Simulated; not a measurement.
The cost of calculations on In32As32H

The system is a supercell of composition In32As32H with a charge of +1 per cell. A run at the HSE06 level (65 atoms, 1×1×1 shifted k mesh) took 89 s, on one NVIDIA H100 GPU and 4 threads of an AMD EPYC 7R13 (Zen 3). Every run below took under five minutes.

Cell: 65 atoms, edges of 12.175 Å, angles of 90°, 27.76 Å³ per atom. Single point with forces, populations and analysis of states, computed with an electronic-structure code. Settings: plane waves to 420 eV with PAW; a 1×1×1 shifted k mesh; no spin polarisation; symmetry off. HSE06 took 89 s on one NVIDIA H100 GPU and 4 threads of an AMD EPYC 7R13 (Zen 3). Result: largest force 0.321 eV/Å.

At one k point in this cell, the results of HSE06 may be off.

Starting cell: 65 atoms, edges of 12.175 Å, angles of 90°, 27.76 Å³ per atom. Its atoms' positions may differ from those above. Relaxation of the atoms, run with an electronic-structure code. Further output: populations. Settings: plane waves to 420 eV with PAW; a 1×1×1 shifted k mesh; no spin polarisation; symmetry off. PBEsol took 28 s on one NVIDIA H100 GPU and 4 threads of an AMD EPYC 7R13 (Zen 3). Result: gap 1.08 eV.

The HSE06 run was launched with:
    dft run in.yaml --threads 4 --pin off --max-ram 42750MiB --runs-dir r --events-out ev --progress --plain --backend cuda --devices 0, --max-vram 37GiB

Times are wall-clock times, each measured once on a shared host, where other jobs can slow it. Other jobs may have used the GPU too. The program was a development build of December 2026, and later builds may differ in speed. Gaps lie between the cell's highest filled and lowest empty level on the k mesh. The results hold for the settings shown, and need not be converged.
